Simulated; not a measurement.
# The cost of calculations on CHSbSi

CHSbSi (SMILES [CH+]=[Si-]#[Sb]) has 4 atoms, and is taken here as neutral and with spin multiplicity 1. A run at the r²SCAN-D4/def2-SVP level (63 basis functions) took 2.1 s, on 1 thread of an Arm Neoverse V2. Every run below took under ten seconds.

Neighbour distances: Si–Sb 2.45 Å, Si–C 1.72 Å, C–H 1.08 Å. Single points, computed with an electronic-structure code. Each one ran with 1 thread of an Arm Neoverse V2.

| Method | Basis | Energy (hartree) | Wall time | Notes |
| --- | --- | --- | --- | --- |
| r²SCAN-D4 | def2-SVP (63 functions) | −568.20575 | 2.1 s | no search from other starts; core potential |
| HF | STO-3G (42 functions) | −6574.68637 | 1.4 s |  |

No cost ratio is given, since the runs differ in settings.

The r²SCAN-D4/def2-SVP run was launched with `dft run input.yaml --threads 1 --pin off --max-ram 2610MiB --events-out events.jsonl --progress --plain --runs-dir runs`.

Each time is the wall time of a single run on a host shared with other jobs, which makes it rough. The program was a development build of December 2026, and later builds may differ in speed. Unless noted, its times include a search for a lower state from other starts. The results hold for the settings shown, and need not be converged.
